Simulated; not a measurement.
# The cost of calculations on CHAlGaSi

CHAlGaSi (SMILES [Al]1[CH]2[Si][Ga]12) has 5 atoms, and is taken here as neutral and with spin multiplicity 2. A run at the CCSD(T)/def2-SVP level (87 basis functions) took 15 s, on 2 threads of an Arm Neoverse V1. Every run below took under a minute.

Neighbour distances include: Ga–Si 2.49 Å, Ga–Al 2.59 Å, Ga–C 2.34 Å, Si–C 1.80 Å. Single points, computed with an electronic-structure code. Settings: unrestricted. Each run used 2 threads of an Arm Neoverse V1.
- PBE0 (def2-TZVPD, 186 functions; also forces): 13 s; energy −2494.90239 hartree, dipole 0.46 D
- MP2 (def2-TZVPP, 177 functions; 20 frozen orbitals): 28 s; energy −2493.01357 hartree, correlation energy −0.52596 hartree
- CCSD(T) (def2-SVP, 87 functions; 20 frozen orbitals): 15 s; energy −2492.51904 hartree, correlation energy −0.50928 hartree

No ratio to PBE0/def2-TZVPD is drawn for MP2/def2-TZVPP or CCSD(T)/def2-SVP, since the runs differ in settings. ⟨S²⟩ of the unrestricted determinant reaches 0.99, against 0.75 for a pure spin state.

The CCSD(T)/def2-SVP run was launched with `dft run input.yaml --threads 2 --pin off --max-ram 4350MiB --events-out events.jsonl --progress --plain --runs-dir runs`.

Times are wall-clock times, each measured once on a shared host, where other jobs can slow it. The times of the program are those of a development build of December 2026. Unless noted, its times include a search for a lower state from other starts. Results belong to these settings; their convergence is not shown here.
